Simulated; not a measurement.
# How long does CCSD(T) take for CH2Al?

CH2Al has 4 atoms, and is taken here as neutral and with spin multiplicity 4, which need not be its ground state. A run at the CCSD(T)/def2-QZVPP level (187 basis functions) needed 19 s, on one NVIDIA H100 GPU and 2 threads of an AMD EPYC 7R13 (Zen 3). Every run below took under a minute.

Neighbour distances: Al–C 1.97 Å, C–H 1.09 Å. Single points, run with an electronic-structure code.

| Method | Basis | Energy (hartree) | Correlation energy (hartree) | Wall time | Hardware | Notes |
| --- | --- | --- | --- | --- | --- | --- |
| PBE | cc-pVDZ (42 functions) | −281.37428 | – | 1.4 s | 1 thread, AMD EPYC 7R13 (Zen 3) | unrestricted |
| r²SCAN | cc-pVDZ (42 functions) | −281.52225 | – | 3.5 s | 1 thread, AMD EPYC 7R13 (Zen 3) | unrestricted |
| HF | cc-pVDZ (42 functions) | −280.83358 | – | 0.51 s | 1 thread, AMD EPYC 7R13 (Zen 3) | unrestricted |
| B3LYP | cc-pVDZ (42 functions) | −281.58784 | – | 1.0 s | 1 thread, AMD EPYC 7R13 (Zen 3) | unrestricted |
| PBE0 | cc-pVDZ (42 functions) | −281.40744 | – | 1.0 s | 1 thread, AMD EPYC 7R13 (Zen 3) | unrestricted |
| ωB97M-V | cc-pVDZ (42 functions) | −281.51795 | – | 4.3 s | 1 thread, AMD EPYC 7R13 (Zen 3) | unrestricted |
| B2PLYP | cc-pVDZ (42 functions) | −281.40030 | – | 1.6 s | 1 thread, AMD EPYC 7R13 (Zen 3) | 6 frozen orbitals; unrestricted |
| RPA@PBE | cc-pVDZ (42 functions) | −281.10909 | −0.29149 | 2.1 s | 1 thread, AMD EPYC 7R13 (Zen 3) | 6 frozen orbitals; unrestricted |
| CCSD(T) | cc-pVDZ (42 functions) | −281.00818 | −0.17459 | 2.6 s | 1 thread, AMD EPYC 7R13 (Zen 3) | 6 frozen orbitals; unrestricted |
| CCSD(T) | def2-QZVPP (187 functions) | −281.07964 | −0.21913 | 19 s | 1 × NVIDIA H100 + 2 threads, AMD EPYC 7R13 (Zen 3) | 6 frozen orbitals; unrestricted |
| CCSDT(Q) | cc-pVDZ (42 functions) | −281.00942 | −0.17583 | 13 s | 1 thread, AMD EPYC 7R13 (Zen 3) | 6 frozen orbitals; unrestricted |
| CCSDTQ | 6-31G (26 functions) | −280.90424 | −0.11015 | 23 s | 1 × NVIDIA H100 + 2 threads, AMD EPYC 7R13 (Zen 3) | 6 frozen orbitals; unrestricted |
| full CI | 6-31G (26 functions) | −280.90423 | – | 12 s | 1 × NVIDIA H100 + 2 threads, AMD EPYC 7R13 (Zen 3) | 6 frozen orbitals; restricted open-shell |

No ratio to PBE/cc-pVDZ is drawn for the higher levels, because of different hardware or settings or searches for a lower state. CCSDT(Q)/cc-pVDZ lies 1.24 millihartree below CCSD(T)/cc-pVDZ.

Another geometry was used too. Neighbour distances: Al–C 1.95 Å, C–H 1.09 Å. The geometry need not be a minimum. Single points, computed with an electronic-structure code.

| Method | Basis | Energy (hartree) | Correlation energy (hartree) | Wall time | Hardware | Notes |
| --- | --- | --- | --- | --- | --- | --- |
| PBE | cc-pVDZ (42 functions) | −281.37440 | – | 1.9 s | 1 thread, Arm Neoverse V1 | unrestricted |
| MP2 | def2-mTZVP (47 functions) | −280.97552 | −0.13388 | 1.1 s | 1 thread, Intel Xeon 6975P-C (Granite Rapids) | 6 frozen orbitals; unrestricted; also forces |
| MRCISD+Q(5,5) | 6-31G (26 functions) | −280.90325 | – | 0.81 s | 1 thread, Intel Xeon 6975P-C (Granite Rapids) | frozen core; restricted open-shell |

No ratio to PBE/cc-pVDZ is drawn for MP2/def2-mTZVP or MRCISD+Q(5,5)/6-31G, since the runs differ in hardware and settings.

The CCSD(T)/def2-QZVPP run was launched with `dft run in.yaml --threads 2 --pin off --events-out ev --progress --plain --max-ram 24576MiB --backend cuda --devices 0, --max-vram 18GiB`.

Each time is the wall time of a single run on a shared host, where other jobs can slow it. Other jobs may have used the GPU too. The program was a development build of December 2026, and later builds may differ in speed. Unless noted, its times include a search for a lower state from other starts. The results hold for the settings shown, and need not be converged.
